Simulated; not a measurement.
# How long does CCSD(T) take for BSiHCl?

BSiHCl has 4 atoms, and is taken here with a charge of −1 and with spin multiplicity 1. A run at the CCSD(T)/def2-TZVPPD level (153 basis functions) needed 20 s, on 2 threads of an Arm Neoverse V1. Every run below took under a minute.

Neighbour distances: Si–Cl 2.41 Å, B–Cl 1.73 Å, Si–H 1.54 Å. Single points, computed with an electronic-structure code. Settings: def2-TZVPPD (153 functions). Hardware for each run: 2 threads of an Arm Neoverse V1.

| Method | Energy (hartree) | Correlation energy (hartree) | HOMO–LUMO gap (eV) | Wall time | Notes |
| --- | --- | --- | --- | --- | --- |
| PBE-D4 | −774.66683 | – | – | 4.2 s |  |
| r²SCAN-D4 | −774.95383 | – | – | 9.5 s |  |
| B3LYP-D4 | −775.07689 | – | – | 2.6 s |  |
| PBE0-D4 | −774.71673 | – | 1.89 | 2.3 s |  |
| ωB97M-V | −774.96326 | – | – | 9.5 s |  |
| CCSD(T) | −774.02474 | −0.48818 | – | 20 s | 11 frozen orbitals |

At the same numerical settings on the same kind of machine, r²SCAN-D4 took about 2.3 times as long as PBE-D4, ωB97M-V about 2.3 times and CCSD(T) about 4.7 times. The highest filled level lies above zero in at least one run, where the extra charge is then held only by the finite basis. The T1 diagnostic reaches 0.069, so coupled cluster is less dependable here than usual.

The CCSD(T) run was launched with `dft run in.yaml --threads 2 --pin off --events-out ev --progress --plain --max-ram 4352MiB`.

Times are wall-clock times, each measured once on a host shared with other jobs, which makes it rough. The times of the program are those of a development build of December 2026. Unless noted, its times include a search for a lower state from other starts. The results hold for the settings shown, and need not be converged.
